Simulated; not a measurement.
# C2H10GeN2 at 2 levels of theory: results, times and hardware

C2H10GeN2 has 15 atoms, and is taken here as neutral and with spin multiplicity 3, which need not be its ground state. A run at the ωB97X-V/def2-TZVPP level (312 basis functions) took 49 s, on 4 threads of an Arm Neoverse V2. Every run below took under a minute.

Neighbour distances: Ge–N 1.75 to 1.77 Å, Ge–C 2.16 to 2.18 Å, N–H 0.80 to 1.23 Å, C–H 0.79 to 1.32 Å. No bond of normal length joins C2H9GeN2 and H, which come within 1.46 Å. The geometry need not be a minimum. Single point, run with an electronic-structure code. Settings: def2-TZVPP (312 functions); unrestricted. ωB97X-V took 49 s on 4 threads of an Arm Neoverse V2. Result: energy −2268.01541 hartree.

Another geometry was used too. Neighbour distances: Ge–N 1.69 Å, Ge–C 1.80 Å, N–H 0.93 Å, C–H 1.00 to 1.01 Å. The geometry need not be a minimum. Single point with forces, run with an electronic-structure code. Settings: 6-31G (83 functions); unrestricted. BLYP took 16 s on 4 threads of an Arm Neoverse V2. Result: energy −2267.96305 hartree, dipole 0.41 D.

The ωB97X-V/def2-TZVPP run was launched with `dft run in.yaml --threads 4 --pin off --events-out ev --progress --plain --max-ram 11315MiB`.

Times are wall-clock times, each measured once on a shared host, where other jobs can slow it. The times of the program are those of a development build of December 2026. Unless noted, its times include a search for a lower state from other starts. The results hold for the settings shown, and need not be converged.
